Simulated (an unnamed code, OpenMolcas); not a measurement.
# How long does CCSD(T) take for C2H4GaN?

C2H4GaN (SMILES N=C=[CH][GaH2]) has 8 atoms, and is taken here as neutral and with spin multiplicity 3, which need not be its ground state. A run at the CCSD(T)/def2-SVP level (94 basis functions) needed 2.9 min in the unnamed code, on 1 thread of an Arm Neoverse V1.

Neighbour distances include: Ga–C 1.93 Å, C–N 1.21 Å, C–C 1.31 Å, Ga–H 1.56 Å. Single points, computed with the unnamed code. Settings: def2-SVP (94 functions); unrestricted. Each one ran with 1 thread of an Arm Neoverse V1.

| Method | Energy (hartree) | Correlation energy (hartree) | Wall time | Notes |
| --- | --- | --- | --- | --- |
| PBE | −2057.22184 | – | 18 s |  |
| revPBE | −2057.50930 | – | 18 s |  |
| r²SCAN | −2057.59766 | – | 41 s |  |
| HF | −2055.21413 | – | 15 s |  |
| B3LYP | −2057.72912 | – | 24 s |  |
| ωB97M-V | −2057.50152 | – | 2.1 min |  |
| ωB97X | −2057.67051 | – | 79 s |  |
| B2PLYP | −2057.15685 | – | 22 s | 12 frozen orbitals |
| MP2 | −2055.82694 | −0.61281 | 15 s | 12 frozen orbitals |
| RPA@PBE | −2056.13958 | −0.98036 | 39 s | 12 frozen orbitals |
| CCSD(T) | −2055.87746 | −0.66333 | 2.9 min | 12 frozen orbitals |

No ratio to PBE is drawn for the higher levels, because of different settings or searches for a lower state. MP2 gives 92 % of the correlation energy of CCSD(T).

The geometry is the same as above. Single points, run with OpenMolcas 26.06. Settings: def2-SVP (94 functions); unrestricted. Hardware for each run: 1 thread of an Intel Xeon Platinum 8259CL (Cascade Lake).

| Method | Energy (hartree) | Dipole (D) |
| --- | --- | --- |
| PBE | −2057.22183 | 4.45 |
| r²SCAN | −2057.59758 | 4.56 |
| HF | −2055.21413 | 3.54 |
| PBE0 | −2057.26398 | 4.35 |

The CCSD(T) run was launched with `dft run run.yaml --threads 1 --pin off --max-ram 3480MiB --events-out events.jsonl --progress --plain --runs-dir runs`.

Each time is the wall time of a single run on a host shared with other jobs, which makes it rough. The unnamed code was a development build of December 2026, and later builds may differ in speed. Unless noted, its times include a search for a lower state from other starts. The results hold for the settings shown, and need not be converged.
